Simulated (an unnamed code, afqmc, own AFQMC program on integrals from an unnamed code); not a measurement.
The cost of calculations on BSiH2

BSiH2 has 4 atoms, and is taken here as neutral and with spin multiplicity 2. A run at the CCSDTQ/cc-pVDZ level (42 basis functions) finished in 43 s in the unnamed code, on one NVIDIA H100 GPU and 2 threads of an AMD EPYC 7R13 (Zen 3).

Neighbour distances: B–Si 1.93 Å, B–H 1.20 Å. The geometry need not be a minimum. Single points, run with the unnamed code.

Method          Basis                   Energy (hartree)  Correlation energy (hartree)  Wall time  Hardware                                            Notes
PBE             cc-pVTZ (92 functions)  −315.24712        –                             2.2 s      1 × NVIDIA H100 + 2 threads, AMD EPYC 7R13 (Zen 3)  unrestricted
r²SCAN          cc-pVTZ (92 functions)  −315.39328        –                             3.2 s      1 × NVIDIA H100 + 2 threads, AMD EPYC 7R13 (Zen 3)  unrestricted
HF              cc-pVTZ (92 functions)  −314.69970        –                             2.5 s      1 thread, AMD EPYC 7R13 (Zen 3)                     unrestricted
B3LYP           cc-pVTZ (92 functions)  −315.47225        –                             1.7 s      1 × NVIDIA H100 + 2 threads, AMD EPYC 7R13 (Zen 3)  unrestricted
PBE0            cc-pVTZ (92 functions)  −315.28077        –                             3.6 s      1 × NVIDIA H100 + 2 threads, AMD EPYC 7R13 (Zen 3)  unrestricted
ωB97M-V         cc-pVTZ (92 functions)  −315.40415        –                             6.0 s      1 × NVIDIA H100 + 2 threads, AMD EPYC 7R13 (Zen 3)  unrestricted
B2PLYP          cc-pVTZ (92 functions)  −315.29311        –                             2.4 s      1 × NVIDIA H100 + 2 threads, AMD EPYC 7R13 (Zen 3)  6 frozen orbitals; unrestricted
RPA@PBE         cc-pVTZ (92 functions)  −315.05608        −0.37944                      3.4 s      1 × NVIDIA H100 + 2 threads, AMD EPYC 7R13 (Zen 3)  6 frozen orbitals; unrestricted
SC-NEVPT2(3,3)  cc-pVTZ (92 functions)  −314.87947        –                             1.8 s      1 × NVIDIA H100 + 2 threads, AMD EPYC 7R13 (Zen 3)  frozen core; restricted open-shell
CCSD(T)         cc-pVTZ (92 functions)  −314.92158        −0.22605                      5.5 s      1 × NVIDIA H100 + 2 threads, AMD EPYC 7R13 (Zen 3)  6 frozen orbitals; restricted open-shell; also forces
CCSDT(Q)        cc-pVTZ (92 functions)  −314.92336        −0.22783                      9.5 s      1 × NVIDIA H100 + 2 threads, AMD EPYC 7R13 (Zen 3)  6 frozen orbitals; restricted open-shell
CCSDTQ          cc-pVDZ (42 functions)  −314.87264        −0.19253                      43 s       1 × NVIDIA H100 + 2 threads, AMD EPYC 7R13 (Zen 3)  6 frozen orbitals; restricted open-shell
full CI         6-31G (26 functions)    −314.75041        –                             14 s       1 × NVIDIA H100 + 2 threads, AMD EPYC 7R13 (Zen 3)  6 frozen orbitals; restricted open-shell

No ratio to PBE/cc-pVTZ is drawn for the higher levels, because of different settings or searches for a lower state. ⟨S²⟩ of the unrestricted determinant reaches 0.96, against 0.75 for a pure spin state. CCSDT(Q)/cc-pVTZ lies 1.78 millihartree below CCSD(T)/cc-pVTZ.

Another geometry was used too. Neighbour distances: B–Si 1.84 Å, B–H 1.19 to 1.32 Å. Single points, computed with afqmc (an in-house AFQMC program). Settings: unrestricted; 9 correlated electrons; integrals made beforehand.

Method    Basis                   Energy (hartree)  Hardware                                            Notes
AFQMC/HF  cc-pVDZ (42 functions)  −314.86976        1 thread, Intel Xeon 6975P-C (Granite Rapids)       phaseless, with the HF trial state; statistical error 1.82 millihartree
AFQMC/HF  cc-pVTZ (92 functions)  −314.92456        1 × NVIDIA H100 + 2 threads, AMD EPYC 7R13 (Zen 3)  phaseless, with the HF trial state; statistical error 0.94 millihartree

Neighbour distances at the start: B–Si 1.85 Å, B–H 1.32 Å. Geometry optimisation, computed with the unnamed code. Settings: def2-TZVP; unrestricted. MP2 took 15 s on 1 thread of an Arm Neoverse V1. Result: energy −314.83558 hartree, correlation energy −0.19141 hartree.

The CCSDTQ/cc-pVDZ run was launched with:
    dft run in.yaml --threads 2 --pin off --events-out ev --progress --plain --max-ram 16896MiB --backend cuda --devices 0, --max-vram 18GiB

Each time is the wall time of a single run on a shared host, where other jobs can slow it. Other jobs may have used the GPU too. The times of the unnamed code are those of a development build of December 2026. Unless noted, its times include a search for a lower state from other starts. The results hold for the settings shown, and need not be converged.
